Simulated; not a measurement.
# How long does HSE06 take for SrSi17N24?

The system is a supercell of composition SrSi17N24 with a charge of −1 per cell. A run at the HSE06 level (42 atoms, 1×1×1 shifted k mesh) took 79 s, on 7 threads of an Arm Neoverse V2. Every run below took under five minutes.

Starting cell: 42 atoms, edges of 7.625, 7.625 and 8.731 Å, angles of 90°, 90° and 120°, 10.47 Å³ per atom. Relaxation of the atoms, computed with an electronic-structure code. Further output: populations. Settings: plane waves to 420 eV with PAW; a 1×1×1 shifted k mesh; spin-polarised; symmetry off. PBEsol took 60 s on 7 threads of an Arm Neoverse V2. Result: gap 0.65 eV, net moment 1.00 μB.

Cell: 42 atoms, edges of 7.625, 7.625 and 8.731 Å, angles of 90°, 90° and 120°, 10.47 Å³ per atom. Its atoms' positions may differ from those above. Single point with forces, populations and analysis of states, computed with an electronic-structure code. Settings: plane waves to 420 eV with PAW; a 1×1×1 shifted k mesh; spin-polarised; symmetry off. HSE06 took 79 s on 7 threads of an Arm Neoverse V2. Result: gap 2.04 eV, largest force 0.645 eV/Å, net moment 1.00 μB.

At one k point in this cell, the results of HSE06 may be off. The forces show that the atoms are well away from equilibrium.

The HSE06 run was launched with `dft run in.yaml --threads 7 --pin off --max-ram 13300MiB --runs-dir r --events-out ev --progress --plain`.

Each time is the wall time of a single run on a shared host, where other jobs can slow it. The program was a development build of December 2026, and later builds may differ in speed. With spin, its times can include a search for a lower state. Gaps lie between the cell's highest filled and lowest empty level on the k mesh. The 1×1×1 mesh is coarse, and a denser one would cost more. The results hold for the settings shown, and need not be converged.
